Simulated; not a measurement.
# The cost of calculations on VOF3

The system is a crystal of composition VOF3. A run at the r²SCAN level (20 atoms, 4×4×3 k mesh) took 1.9 min, on 1 thread of an Arm Neoverse V1.

Cell: 20 atoms, space group P4_1, edges of 5.831, 5.831 and 8.176 Å, angles of 90°, 13.90 Å³ per atom. Single points with forces, stress, populations and field gradients, run with an electronic-structure code. Settings: a 4×4×3 k mesh; no spin polarisation. Each one ran with 1 thread of an Arm Neoverse V1.
- PBE (plane waves to 420 eV with PAW; also fields on a grid): 56 s; gap 2.81 eV, pressure −3.3 GPa, largest force 1.005 eV/Å
- PBEsol (plane waves to 420 eV with PAW): 62 s; gap 2.80 eV, pressure −6.9 GPa, largest force 1.308 eV/Å
- r²SCAN (plane waves to 500 eV with PAW): 1.9 min; gap 3.08 eV, pressure −7.8 GPa, largest force 1.353 eV/Å

No ratio to PBE is drawn for r²SCAN, since the runs differ in settings. The forces show that the atoms are well away from equilibrium.

The r²SCAN run was launched with `dft run input.yaml --threads 1 --pin off --max-ram 2560MiB --backend cpu --events-out ev --progress --plain --runs-dir out`.

Each time is the wall time of a single run on a host shared with other jobs, which makes it rough. The times of the program are those of a development build of December 2026. Gaps are read on the k mesh, which can miss the band edges. The results hold for the settings shown, and need not be converged.
